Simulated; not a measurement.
CH2GeO at 2 levels of theory: results, times and hardware

CH2GeO has 5 atoms, and is taken here with a charge of −1 and with spin multiplicity 2. A run at the r²SCAN-D4/def2-SVPD level (97 basis functions) took 5.1 s, on 2 threads of an Arm Neoverse N1. Every run below took under ten seconds.

Neighbour distances: Ge–O 1.93 Å, Ge–C 1.93 Å, C–O 1.39 Å, C–H 1.10 Å. No bond of normal length joins CHGeO and H, which come within 2.01 Å. Single points, run with an electronic-structure code. Settings: unrestricted. Hardware for each run: 2 threads of an Arm Neoverse N1.

Method     Basis                     Energy (hartree)  Wall time  Notes
r²SCAN-D4  def2-SVPD (97 functions)  −2191.05618       5.1 s      no search from other starts
HF         STO-3G (30 functions)     −2163.86176       0.71 s

No ratio is drawn from the two times, since the runs differ in settings.

The r²SCAN-D4/def2-SVPD run was launched with:
    dft run input.yaml --threads 2 --pin off --max-ram 4350MiB --events-out events.jsonl --progress --plain --runs-dir runs

Each time is the wall time of a single run on a host shared with other jobs, which makes it rough. The program was a development build of December 2026, and later builds may differ in speed. Unless noted, its times include a search for a lower state from other starts. The results hold for the settings shown, and need not be converged.
